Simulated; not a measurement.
# The cost of calculations on SnSbNHF

SnSbNHF has 5 atoms, and is taken here as neutral and with spin multiplicity 3, which need not be its ground state. A run at the CCSD(T)/def2-SVP level (85 basis functions) needed 62 s, on 1 thread of an Intel Xeon Platinum 8259CL (Cascade Lake). Every run below took under five minutes.

Neighbour distances: Sn–F 1.97 Å, Sb–N 2.05 Å, Sn–N 2.06 Å, N–H 1.03 Å. Single points, computed with an electronic-structure code. Settings: unrestricted; core potential. Hardware for each run: 1 thread of an Intel Xeon Platinum 8259CL (Cascade Lake).

| Method | Basis | Energy (hartree) | Correlation energy (hartree) | Dipole (D) | Wall time | Notes |
| --- | --- | --- | --- | --- | --- | --- |
| PBE0 | def2-TZVPD (198 functions) | −609.72112 | – | 2.39 | 26 s | also forces |
| MP2 | def2-TZVPP (176 functions) | −608.29113 | −1.07515 | – | 61 s | 10 frozen orbitals |
| CCSD(T) | def2-SVP (85 functions) | −607.56640 | −0.56989 | – | 62 s | 10 frozen orbitals |

No ratio to PBE0/def2-TZVPD is drawn for MP2/def2-TZVPP or CCSD(T)/def2-SVP, since the runs differ in settings.

Another geometry was used too. Neighbour distances: Sn–F 2.07 Å, Sb–N 2.05 Å, Sn–N 2.05 Å, N–H 1.01 Å. Single point, computed with an electronic-structure code. Settings: def2-SVP (85 functions); unrestricted; no search from other starts; core potential. r²SCAN-D4 took 6.0 s on 1 thread of an Intel Xeon Platinum 8259CL (Cascade Lake). Result: energy −609.75099 hartree.

The CCSD(T)/def2-SVP run was launched with `dft run input.yaml --threads 1 --pin off --max-ram 2610MiB --events-out events.jsonl --progress --plain --runs-dir runs`.

Times are wall-clock times, each measured once on a host shared with other jobs, which makes it rough. The times of the program are those of a development build of December 2026. Unless noted, its times include a search for a lower state from other starts. Results belong to these settings; their convergence is not shown here.
